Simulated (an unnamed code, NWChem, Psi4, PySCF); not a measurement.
# How long does CCSD(T) take for MgHF?

MgHF has 3 atoms, and is taken here as neutral and with spin multiplicity 1. A run at the CCSD(T)/def2-QZVPP level (150 basis functions) took 6.5 s in the unnamed code, on 1 thread of an Arm Neoverse V2.

Neighbour distances: Mg–F 1.76 Å, Mg–H 1.69 Å. The geometry need not be a minimum. Single points, run with the unnamed code.

| Method | Basis | Energy (hartree) | Correlation energy (hartree) | HOMO–LUMO gap (eV) | Wall time | Hardware | Notes |
| --- | --- | --- | --- | --- | --- | --- | --- |
| PBE | 6-31G (24 functions) | −300.29477 | – | 5.53 | 0.42 s | 1 thread, Arm Neoverse V1 |  |
| B97M-V | 6-31G (24 functions) | −300.44819 | – | – | 1.9 s | 1 thread, Arm Neoverse V1 |  |
| r²SCAN | 6-31G (24 functions) | −300.45070 | – | – | 1.0 s | 1 thread, Arm Neoverse V1 |  |
| HF | 6-31G (24 functions) | −299.63345 | – | – | 0.12 s | 1 thread, Arm Neoverse V1 | unrestricted |
| B3LYP | 6-31G (24 functions) | −300.54350 | – | – | 0.45 s | 1 thread, Arm Neoverse V1 |  |
| PBE0 | 6-31G (24 functions) | −300.31533 | – | 7.60 | 0.42 s | 1 thread, Arm Neoverse V1 |  |
| ωB97M-V | 6-31G (24 functions) | −300.47954 | – | 11.22 | 2.2 s | 1 thread, Arm Neoverse V1 |  |
| B2PLYP | 6-31G (24 functions) | −300.30943 | – | – | 0.63 s | 1 thread, Arm Neoverse V1 | 6 frozen orbitals |
| MP2 | pcseg-2 (63 functions) | −300.00806 | −0.29487 | – | 1.3 s | 1 thread, Arm Neoverse V2 | 6 frozen orbitals; also forces |
| RPA@PBE | 6-31G (24 functions) | −299.84030 | −0.22853 | – | 0.69 s | 1 thread, Arm Neoverse V1 | 6 frozen orbitals |
| MRCISD+Q(2,2) | 6-31G (24 functions) | −299.78629 | – | – | 0.39 s | 1 thread, Arm Neoverse V1 | frozen core |
| SC-NEVPT2(2,2) | 6-31G (24 functions) | −299.78493 | – | – | 0.27 s | 1 thread, Arm Neoverse V1 | frozen core |
| CCSD(T) | 6-31G (24 functions) | −299.78772 | −0.15427 | – | 0.21 s | 1 thread, Arm Neoverse V1 | 6 frozen orbitals |
| CCSD(T) | def2-QZVPP (150 functions) | −300.08123 | −0.34484 | – | 6.5 s | 1 thread, Arm Neoverse V2 | 6 frozen orbitals |
| BCCD(T) | 6-31G (24 functions) | −299.78789 | −0.15445 | – | 0.24 s | 1 thread, Arm Neoverse V1 | 6 frozen orbitals |
| CCSDT(Q) | 6-31G (24 functions) | −299.78835 | −0.15489 | – | 0.78 s | 1 thread, Arm Neoverse V1 | 6 frozen orbitals |
| CCSDTQ | 6-31G (24 functions) | −299.78829 | −0.15484 | – | 8.5 s | 1 thread, Arm Neoverse V1 | 6 frozen orbitals |
| full CI | 6-31G (24 functions) | −299.78829 | – | – | 99 s | 1 thread, Arm Neoverse V1 | 6 frozen orbitals |

On like hardware and at like settings, ωB97M-V/6-31G took about 1.2 times as long as B97M-V/6-31G, CCSDTQ/6-31G about 4.5 times and full CI/6-31G about 52 times. No ratio to B97M-V/6-31G is drawn for the other higher levels, because of different hardware or settings or a very short run. CCSDTQ/6-31G lies 0.57 millihartree below CCSD(T)/6-31G.

Neighbour distances: Mg–F 1.76 Å, Mg–H 1.69 Å. Single points, computed with Psi4 1.11. Settings: def2-TZVPPD (92 functions).

| Method | Energy (hartree) | Correlation energy (hartree) | HOMO–LUMO gap (eV) | Dipole (D) | Notes |
| --- | --- | --- | --- | --- | --- |
| PBE | −300.39275 | – | 5.39 | 1.47 |  |
| TPSS | −300.64121 | – | 5.77 | 1.34 |  |
| HSE06 | −300.43445 | – | 6.57 | 1.49 | also forces |
| DSD-PBEP86 | −300.30713 | – | – | – | 2 frozen orbitals; density fitting for correlation |
| MP3 | −300.19533 | −0.47242 | – | – | 2 frozen orbitals |
| CCSD(T) | −300.21142 | −0.48851 | – | – | 2 frozen orbitals |

The geometry is the same as just above. Single points, run with PySCF 2.14.0. Settings: STO-3G (15 functions). Each one ran with 1 thread of an Arm Neoverse V1.

| Method | Energy (hartree) | Correlation energy (hartree) | HOMO–LUMO gap (eV) | Dipole (D) | Notes |
| --- | --- | --- | --- | --- | --- |
| PBE | −296.30890 | – | 6.38 | 0.09 |  |
| r²SCAN | −296.48722 | – | 7.14 | 0.06 |  |
| B3LYP | −296.54510 | – | 8.84 | 0.08 |  |
| B2PLYP | −296.31556 | – | – | – | 2 frozen orbitals |
| MP2 | −295.77268 | −0.05209 | – | – | 2 frozen orbitals |
| CISD | −295.78263 | −0.06205 | – | – | 2 frozen orbitals |
| CCSD(T) | −295.78703 | −0.06644 | – | – | 2 frozen orbitals |
| CCSDT(Q) | −295.78751 | −0.06693 | – | – | 2 frozen orbitals |

No ratio to PBE is drawn for the higher levels, because of a very short run. CCSDT(Q) lies 0.48 millihartree below CCSD(T).

The geometry is the same as just above. Single points, computed with NWChem 7.3.0.

| Method | Basis | Energy (hartree) | Correlation energy (hartree) | HOMO–LUMO gap (eV) | Dipole (D) | Notes |
| --- | --- | --- | --- | --- | --- | --- |
| PBE | def2-TZVP (69 functions) | −300.39031 | – | 5.40 | 1.44 | also forces |
| r²SCAN | 6-311+G** | −300.52970 | – | – | – |  |
| HF | def2-SVP (37 functions) | −299.52305 | – | 12.52 | 1.52 | also forces |
| PBE0 | def2-SVP (37 functions) | −300.21148 | – | 7.46 | 1.45 | also forces |
| B2PLYP | 3-21G (24 functions) | −298.64457 | – | – | – | 2 frozen orbitals |
| MP2 | def2-SVP (37 functions) | −299.75720 | −0.23414 | – | – | 2 frozen orbitals; also forces |
| CCSD | def2-TZVP (69 functions) | −300.19113 | −0.47030 | – | – | 2 frozen orbitals |

No ratio to PBE/def2-TZVP is drawn for the higher levels, since the runs differ in hardware or settings.

The CCSD(T)/def2-QZVPP run was launched with `dft run in.yaml --threads 1 --pin off --events-out ev --progress --plain --max-ram 2393MiB`.

Each time is the wall time of a single run on a host shared with other jobs, which makes it rough. The times of the unnamed code are those of a development build of December 2026. Unless noted, its times include a search for a lower state from other starts. The results hold for the settings shown, and need not be converged.
